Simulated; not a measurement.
How long does B3LYP take for SiPH6Cl?

SiPH6Cl has 9 atoms, and is taken here as neutral and with spin multiplicity 1. A geometry optimisation at the B3LYP-D4/6-31G* level (69 basis functions) needed 24 s, on 1 thread of an Arm Neoverse V2. Every run below took under a minute.

Neighbour distances at the start include: Si–Cl 2.09 Å, Si–P 2.21 Å, P–H 1.42 to 1.43 Å, Si–H 1.48 to 1.49 Å. No bond of normal length joins SiPH4Cl and H2, which come within 2.03 Å. Geometry optimisation, computed with an electronic-structure code. Settings: 6-31G* (69 functions). B3LYP-D4 took 24 s on 1 thread of an Arm Neoverse V2. Result: energy −1094.67918 hartree, dipole 2.19 D.

Neighbour distances at the start include: Si–Cl 2.11 Å, Si–P 2.21 Å, P–H 1.44 Å, Si–H 1.49 Å. No bond of normal length joins SiPH4Cl and H2, which come within 1.99 Å. Geometry optimisation, computed with an electronic-structure code. Settings: 6-31G* (69 functions). BLYP-D4 took 7.8 s on 2 threads of an Arm Neoverse V2. Result: energy −1094.59320 hartree, dipole 1.02 D.

The B3LYP-D4 run was launched with:
    dft run input.yaml --threads 1 --pin off --max-ram 2048MiB --backend cpu --events-out ev --progress --plain --runs-dir out

Times are wall-clock times, each measured once on a shared host, where other jobs can slow it. The times of the program are those of a development build of December 2026. Unless noted, its times include a search for a lower state from other starts. The results hold for the settings shown, and need not be converged.
